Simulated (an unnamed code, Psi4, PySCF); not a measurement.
# What CCSD(T) cost for C4H7ClO

C4H7ClO (SMILES C=COCCCl) has 13 atoms, and is taken here as neutral and with spin multiplicity 1. A run at the CCSD(T)/def2-TZVPP level (295 basis functions) needed 19 s in the unnamed code, on one NVIDIA H100 GPU and 2 threads of an AMD EPYC 7R13 (Zen 3).

Neighbour distances: C–Cl 1.78 Å, C–O 1.35 to 1.41 Å, C–C 1.32 to 1.51 Å, C–H 1.08 to 1.10 Å. Single points, run with the unnamed code. Each one ran with one NVIDIA H100 GPU and 2 threads of an AMD EPYC 7R13 (Zen 3).

| Method | Basis | Energy (hartree) | Correlation energy (hartree) | HOMO–LUMO gap (eV) | Dipole (D) | Wall time | Notes |
| --- | --- | --- | --- | --- | --- | --- | --- |
| LDA | def2-TZVPP (295 functions) | −688.63984 | – | 4.95 | – | 9.5 s |  |
| BLYP-D4 | def2-TZVPP (295 functions) | −692.05705 | – | 4.99 | – | 11 s |  |
| B97M-V | def2-TZVPP (295 functions) | −691.99217 | – | 5.57 | – | 9.1 s |  |
| r²SCAN-D4 | def2-TZVPP (295 functions) | −691.96830 | – | 5.50 | 0.72 | 12 s | also forces |
| BHLYP-D4 | def2-TZVPP (295 functions) | −692.00392 | – | 9.38 | – | 12 s |  |
| HSE06-D4 | def2-TZVPP (295 functions) | −691.69395 | – | 6.46 | – | 11 s |  |
| PBE0-D4 | def2-TZVPP (295 functions) | −691.71499 | – | 7.25 | – | 7.5 s |  |
| B2PLYP | def2-TZVPP (295 functions) | −691.80607 | – | – | – | 12 s | 10 frozen orbitals |
| MP2 | def2-QZVPP (565 functions) | −691.17108 | −1.16852 | – | – | 20 s | 10 frozen orbitals |
| RPA@PBE | def2-TZVPP (295 functions) | −691.68597 | −1.77169 | – | – | 19 s | 10 frozen orbitals |
| CCSD(T) | def2-TZVPP (295 functions) | −691.16785 | −1.18876 | – | – | 19 s | 10 frozen orbitals |

No ratio to LDA/def2-TZVPP is drawn for the higher levels, because of different settings or a GPU on a shared host. A busy host probably lengthened these runs.

Another geometry was used too. Neighbour distances: C–Cl 1.78 Å, C–O 1.35 to 1.41 Å, C–C 1.33 to 1.51 Å, C–H 1.08 to 1.10 Å. Single points, computed with Psi4 1.11. Settings: 6-31G* (102 functions).

| Method | Energy (hartree) | Correlation energy (hartree) | HOMO–LUMO gap (eV) | Dipole (D) | Notes |
| --- | --- | --- | --- | --- | --- |
| BLYP | −691.89052 | – | 5.21 | 1.14 | also forces |
| TPSS | −692.06045 | – | 5.49 | 1.20 | also forces |
| HF | −689.85238 | – | 14.88 | 1.50 | also forces |
| B3LYP | −692.01725 | – | 7.19 | 1.22 | also forces |
| B2PLYP | −691.58917 | – | – | – | 10 frozen orbitals; density fitting for correlation |
| MP2 | −690.66109 | −0.80872 | – | – | 10 frozen orbitals |

Another geometry was used too. Neighbour distances: C–Cl 1.80 Å, C–O 1.36 to 1.42 Å, C–C 1.33 to 1.51 Å, C–H 1.08 to 1.09 Å. Single points, computed with PySCF 2.14.0. Settings: density fitting. Hardware for each run: 4 threads of an Intel Xeon 6975P-C (Granite Rapids).

| Method | Basis | Energy (hartree) | Correlation energy (hartree) | HOMO–LUMO gap (eV) | Dipole (D) | Notes |
| --- | --- | --- | --- | --- | --- | --- |
| PBE-D4 | def2-TZVPP (295 functions) | −691.66359 | – | 5.15 | 0.99 |  |
| r²SCAN-D4 | def2-TZVPP (295 functions) | −691.97236 | – | 5.70 | 1.09 |  |
| PBE0-D4 | def2-TZVPP (295 functions) | −691.71836 | – | 7.53 | 1.10 |  |
| B2PLYP | def2-TZVPP (295 functions) | −691.80959 | – | – | – | 10 frozen orbitals |
| MP2 | cc-pVTZ (282 functions) | −691.07187 | −1.09119 | – | – | 10 frozen orbitals |

The CCSD(T)/def2-TZVPP run was launched with `dft run in.yaml --threads 2 --pin off --events-out ev --progress --plain --max-ram 32768MiB --backend cuda --devices 0, --max-vram 18GiB`.

Times are wall-clock times, each measured once on a shared host, where other jobs can slow it. Other jobs may have used the GPU too. The times of the unnamed code are those of a development build of December 2026. Unless noted, its times include a search for a lower state from other starts. Results belong to these settings; their convergence is not shown here.
